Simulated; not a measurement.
# Timings for Ni3S4: PBE, MP2 and more

Ni3S4 has 7 atoms, and is taken here as neutral and with spin multiplicity 1. A run at the MP2/def2-TZVP level (283 basis functions) needed 80 s, on 4 threads of an AMD EPYC 9R45 (Zen 5), building on an earlier run. Every run below took under five minutes.

Neighbour distances: Ni–Ni 2.42 to 2.50 Å, Ni–S 2.07 to 2.54 Å, S–S 2.16 Å. Single points, run with an electronic-structure code. Settings: def2-TZVP (283 functions); no search from other starts; started from an earlier run. Hardware for each run: 4 threads of an AMD EPYC 9R45 (Zen 5).

| Method | Energy (hartree) | Correlation energy (hartree) | HOMO–LUMO gap (eV) | Dipole (D) | Wall time | Notes |
| --- | --- | --- | --- | --- | --- | --- |
| PBE-D4 | −6116.73285 | – | 0.40 | 0.64 | 3.4 s | also forces |
| revPBE-D4 | −6117.54328 | – | 0.41 | – | 2.5 s |  |
| r²SCAN-D4 | −6117.90955 | – | 0.60 | – | 7.0 s |  |
| HF | −6110.50968 | – | 8.43 | – | 62 s |  |
| HSE06-D4 | −6116.64989 | – | 1.56 | – | 8.0 s |  |
| PBE0-D4 | −6116.69017 | – | 2.31 | – | 12 s |  |
| MP2 | −6113.16108 | −2.65136 | – | – | 80 s | 35 frozen orbitals |

No ratio to PBE-D4 is drawn for the higher levels, since the runs differ in settings.

The MP2 run was launched with `dft run in.yaml --threads 4 --pin off --events-out ev --progress --plain --max-ram 4787MiB`.

Times are wall-clock times, each measured once on a shared host, where other jobs can slow it. The times of the program are those of a development build of December 2026. The results hold for the settings shown, and need not be converged.
